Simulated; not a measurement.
# What HF and r²SCAN cost for SiNH3OF

SiNH3OF (SMILES F.N[Si]#[O+]) has 7 atoms, and is taken here with a charge of +1 and with spin multiplicity 1. A run at the r²SCAN-D4/def2-SVP level (75 basis functions) took 1.1 s, on 1 thread of an Intel Xeon Platinum 8375C (Ice Lake). Every run below took under ten seconds.

Neighbour distances: Si–O 1.48 Å, Si–N 1.65 Å, F–H 0.94 Å, N–H 1.02 Å. No bond of normal length joins HF and SiNH2O, which come within 2.43 Å. Single points, computed with an electronic-structure code. Each one ran with 1 thread of an Intel Xeon Platinum 8375C (Ice Lake).
- r²SCAN-D4 (def2-SVP, 75 functions; no search from other starts): 1.1 s; energy −520.41434 hartree
- HF (STO-3G, 27 functions): 0.16 s; energy −512.67130 hartree

No ratio is drawn from the two times, since the runs differ in settings.

The r²SCAN-D4/def2-SVP run was launched with `dft run input.yaml --threads 1 --pin off --max-ram 2610MiB --events-out events.jsonl --progress --plain --runs-dir runs`.

Each time is the wall time of a single run on a shared host, where other jobs can slow it. The times of the program are those of a development build of December 2026. Unless noted, its times include a search for a lower state from other starts. Results belong to these settings; their convergence is not shown here.
